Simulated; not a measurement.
# The cost of calculations on C5H5B2N

C5H5B2N (SMILES BC1=CC(C#N)=CB1) has 13 atoms, and is taken here as neutral and with spin multiplicity 1. A run at the CCSD(T)/def2-SVP level (137 basis functions) needed 93 s, on 2 threads of an AMD EPYC (Zen 3). Every run below took under five minutes.

Neighbour distances include: C–N 1.16 Å, C–C 1.36 to 1.51 Å, B–C 1.54 to 1.60 Å, C–H 1.09 to 1.10 Å. Single points, run with an electronic-structure code. Each one ran with 2 threads of an AMD EPYC (Zen 3).

| Method | Basis | Energy (hartree) | Correlation energy (hartree) | Wall time | Notes |
| --- | --- | --- | --- | --- | --- |
| MP2 | def2-TZVPP (318 functions) | −297.23291 | −1.13244 | 36 s | 8 frozen orbitals |
| CCSD(T) | def2-SVP (137 functions) | −296.80602 | −1.03308 | 93 s | 8 frozen orbitals |

No ratio is drawn from the two times, since the runs differ in settings.

Another geometry was used too. Neighbour distances include: C–N 1.15 Å, C–C 1.35 to 1.49 Å, B–C 1.54 to 1.59 Å, C–H 1.08 Å. Single point, run with an electronic-structure code. Settings: def2-SVP (137 functions); no search from other starts. r²SCAN-D4 took 6.9 s on 2 threads of an AMD EPYC (Zen 3). Result: energy −297.48265 hartree, HOMO–LUMO gap 1.98 eV.

The CCSD(T)/def2-SVP run was launched with `dft run input.yaml --threads 2 --pin off --max-ram 5220MiB --events-out events.jsonl --progress --plain --runs-dir runs`.

Each time is the wall time of a single run on a shared host, where other jobs can slow it. The program was a development build of December 2026, and later builds may differ in speed. Unless noted, its times include a search for a lower state from other starts. The results hold for the settings shown, and need not be converged.
